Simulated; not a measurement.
# Timings for GaBSiH3Cl: r²SCAN, CCSD(T) and more

GaBSiH3Cl has 7 atoms, and is taken here as neutral and with spin multiplicity 1. A run at the CCSD(T)/def2-SVP level (97 basis functions) finished in 12 s, on 1 thread of an Intel Xeon Platinum 8259CL (Cascade Lake). Every run below took under a minute.

Neighbour distances include: Ga–Cl 2.75 Å, Ga–Si 2.63 Å, Si–Cl 2.21 Å, B–Si 1.96 Å. Single points, run with an electronic-structure code. Hardware for each run: 1 thread of an Intel Xeon Platinum 8259CL (Cascade Lake).

| Method | Basis | Energy (hartree) | Correlation energy (hartree) | HOMO–LUMO gap (eV) | Dipole (D) | Wall time | Notes |
| --- | --- | --- | --- | --- | --- | --- | --- |
| PBE0 | def2-TZVPD (207 functions) | −2700.67092 | – | 3.51 | 2.26 | 16 s | also forces |
| MP2 | def2-TZVPP (205 functions) | −2698.75440 | −0.60939 | – | – | 16 s | 20 frozen orbitals |
| CCSD(T) | def2-SVP (97 functions) | −2698.16933 | −0.55985 | – | – | 12 s | 20 frozen orbitals |

No ratio to PBE0/def2-TZVPD is drawn for MP2/def2-TZVPP or CCSD(T)/def2-SVP, since the runs differ in settings.

Another geometry was used too. Neighbour distances include: Ga–Cl 2.32 Å, Ga–Si 2.71 Å, Si–Cl 2.59 Å, B–Si 1.92 Å. Single point, computed with an electronic-structure code. Settings: def2-SVP (97 functions); no search from other starts. r²SCAN-D4 took 3.0 s on 1 thread of an Intel Xeon Platinum 8259CL (Cascade Lake). Result: energy −2700.60432 hartree, HOMO–LUMO gap 2.51 eV.

The CCSD(T)/def2-SVP run was launched with `dft run input.yaml --threads 1 --pin off --max-ram 2610MiB --events-out events.jsonl --progress --plain --runs-dir runs`.

Each time is the wall time of a single run on a host shared with other jobs, which makes it rough. The program was a development build of December 2026, and later builds may differ in speed. Unless noted, its times include a search for a lower state from other starts. Results belong to these settings; their convergence is not shown here.
